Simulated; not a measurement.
# How long does r²SCAN take for BaCdSbF?

The system is a crystal of composition BaCdSbF. A run at the r²SCAN level (4 atoms, 6×6×6 k mesh) needed 20 s, on 1 thread of an Intel Xeon Platinum 8488C (Sapphire Rapids). Every run below took under five minutes.

Cell: 4 atoms, space group P3m1, edges of 4.738, 4.738 and 5.792 Å, angles of 90°, 90° and 120°, 28.15 Å³ per atom. Single points with forces and stress, computed with an electronic-structure code. Settings: a 6×6×6 k mesh; no spin polarisation. Hardware for each run: 1 thread of an Intel Xeon Platinum 8488C (Sapphire Rapids).

| Method | Basis | Gap (eV) | Pressure (GPa) | Largest force (eV/Å) | Wall time | Notes |
| --- | --- | --- | --- | --- | --- | --- |
| PBE | PAW, 420 eV | 0.63 | 0.0 | 0.005 | 80 s | also bands on a path, DOS, Bader charges, populations and fields on a grid |
| r²SCAN | PAW, 500 eV | 1.03 | −1.2 | 0.087 | 20 s |  |

No cost ratio is given, since the runs differ in settings.

The r²SCAN run was launched with `dft run input.yaml --threads 1 --pin off --max-ram 2560MiB --backend cpu --events-out ev --progress --plain --runs-dir out`.

Each time is the wall time of a single run on a shared host, where other jobs can slow it. The program was a development build of December 2026, and later builds may differ in speed. Gaps are read on the k mesh, which can miss the band edges. Results belong to these settings; their convergence is not shown here.
